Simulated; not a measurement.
# Ru2Si at 3 levels of theory: results, times and hardware

The system is a crystal of composition Ru2Si. A relaxation of cell and atoms at the r²SCAN level (12 atoms, 8×10×6 k mesh) finished in 6.5 min, on 4 threads of an Intel Xeon Platinum 8259CL (Cascade Lake). Every run below took under ten minutes.

Starting cell: 12 atoms, space group Pnma, edges of 5.304, 4.030 and 7.442 Å, angles of 90°, 13.26 Å³ per atom. Relaxations of cell and atoms, run with an electronic-structure code. Settings: an 8×10×6 k mesh; no spin polarisation. Each one ran with 4 threads of an Intel Xeon Platinum 8259CL (Cascade Lake).
- LDA (plane waves to 420 eV with PAW): 3.9 min; relaxed volume 12.63 Å³/atom, no gap
- PBE-D3(BJ) (plane waves to 420 eV with PAW): 3.4 min; relaxed volume 12.89 Å³/atom, no gap
- r²SCAN (plane waves to 500 eV with PAW; also fields on a grid): 6.5 min; relaxed volume 12.99 Å³/atom, no gap

No ratio to PBE-D3(BJ) is drawn for r²SCAN, since the runs differ in settings.

The r²SCAN run was launched with `dft run input.yaml --threads 4 --pin off --max-ram 10240MiB --backend cpu --events-out ev --progress --plain --runs-dir out`.

Times are wall-clock times, each measured once on a shared host, where other jobs can slow it. The program was a development build of December 2026, and later builds may differ in speed. The results hold for the settings shown, and need not be converged.
